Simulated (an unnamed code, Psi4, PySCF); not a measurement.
# NO2 at 17 levels of theory: results, times and hardware

NO2 has 3 atoms, and is taken here with a charge of +1 and with spin multiplicity 3, which need not be its ground state. A run at the CCSD(T)/def2-QZVPP level (171 basis functions) took 35 s in the unnamed code, on 4 threads of an Arm Neoverse V1.

Neighbour distances: N–O 1.28 Å. Single points, computed with the unnamed code. Settings: unrestricted.

| Method | Basis | Energy (hartree) | Correlation energy (hartree) | Wall time | Hardware | Notes |
| --- | --- | --- | --- | --- | --- | --- |
| PBE | cc-pVDZ (42 functions) | −204.43566 | – | 0.69 s | 1 thread, Intel Xeon at 2.6 GHz |  |
| B97M-V | cc-pVDZ (42 functions) | −204.56753 | – | 2.6 s | 1 thread, Intel Xeon at 2.6 GHz |  |
| r²SCAN | cc-pVDZ (42 functions) | −204.53001 | – | 1.9 s | 1 thread, Intel Xeon at 2.6 GHz |  |
| HF | cc-pVDZ (42 functions) | −203.62857 | – | 1.2 s | 1 thread, Intel Xeon at 2.6 GHz |  |
| B3LYP | cc-pVDZ (42 functions) | −204.61318 | – | 1.3 s | 1 thread, Intel Xeon at 2.6 GHz |  |
| HSE06 | cc-pVDZ (42 functions) | −204.39363 | – | 1.5 s | 1 thread, Intel Xeon at 2.6 GHz |  |
| PBE0 | cc-pVDZ (42 functions) | −204.40158 | – | 1.0 s | 1 thread, Intel Xeon at 2.6 GHz |  |
| B2PLYP | cc-pVDZ (42 functions) | −204.44909 | – | 2.0 s | 1 thread, Intel Xeon at 2.6 GHz | 3 frozen orbitals |
| RPA@PBE | cc-pVDZ (42 functions) | −204.33678 | −0.78271 | 1.6 s | 1 thread, Intel Xeon at 2.6 GHz | 3 frozen orbitals |
| CCSD(T) | cc-pVDZ (42 functions) | −204.14496 | −0.51639 | 5.0 s | 1 thread, Intel Xeon at 2.6 GHz | 3 frozen orbitals |
| CCSD(T) | def2-TZVPP (93 functions) | −204.33030 | −0.62884 | 12 s | 1 × NVIDIA H100 + 2 threads, AMD EPYC 7R13 (Zen 3) | 3 frozen orbitals |
| CCSD(T) | def2-QZVPP (171 functions) | −204.38050 | −0.66964 | 35 s | 4 threads, Arm Neoverse V1 | 3 frozen orbitals |
| CCSDT(Q) | cc-pVDZ (42 functions) | −204.15092 | −0.52235 | 62 s | 1 thread, Intel Xeon at 2.6 GHz | 3 frozen orbitals |

No ratio to PBE/cc-pVDZ is drawn for the higher levels, because of different hardware or settings or searches for a lower state. CCSDT(Q)/cc-pVDZ lies 5.96 millihartree below CCSD(T)/cc-pVDZ. The T1 diagnostic reaches 0.057, so coupled cluster is less dependable here than usual.

Another geometry was used too. Neighbour distances: N–O 1.11 Å. Single points, computed with Psi4 1.11. Settings: def2-TZVPPD (117 functions); unrestricted.

| Method | Energy (hartree) | Correlation energy (hartree) | Notes |
| --- | --- | --- | --- |
| PBE | −204.39392 | – | also forces |
| r²SCAN | −204.47085 | – |  |
| HF | −203.61249 | – | also forces |
| PBE0 | −204.35246 | – |  |
| DSD-PBEP86 | −204.27310 | – | 3 frozen orbitals; density fitting for correlation |
| MP2 | −204.17601 | −0.56352 | 3 frozen orbitals |
| MP3 | −204.18474 | −0.57224 | 3 frozen orbitals |
| CCSD | −204.19597 | −0.58348 | 3 frozen orbitals |

MP2 gives 97 % of the correlation energy of CCSD.

The geometry is the same as just above. Single points, run with PySCF 2.14.0. Settings: def2-TZVPPD (117 functions); unrestricted. Each run used 1 thread of an Arm Neoverse V2.

| Method | Energy (hartree) | Notes |
| --- | --- | --- |
| revPBE | −204.54660 |  |
| r²SCAN | −204.49627 |  |
| B3LYP | −204.58238 |  |
| B2PLYP | −204.42540 | 3 frozen orbitals |

The geometry is the same as just above. Single points, run with the unnamed code. Settings: unrestricted.

| Method | Basis | Energy (hartree) | Wall time | Hardware | Notes |
| --- | --- | --- | --- | --- | --- |
| PBE | def2-TZVPPD (117 functions) | −204.39392 | 84 s | 1 thread, Arm Neoverse V2 |  |
| full CI | STO-3G (15 functions) | −200.98866 | 2.9 s | 1 thread, Intel Xeon Platinum 8488C (Sapphire Rapids) | 3 frozen orbitals |

No ratio is drawn from the two times, since the runs differ in hardware and settings.

The CCSD(T)/def2-QZVPP run was launched with `dft run in.yaml --threads 4 --pin off --events-out ev --progress --plain --max-ram 9574MiB`.

Times are wall-clock times, each measured once on a host shared with other jobs, which makes it rough. Other jobs may have used the GPU too. The times of the unnamed code are those of a development build of December 2026. Unless noted, its times include a search for a lower state from other starts. Results belong to these settings; their convergence is not shown here.
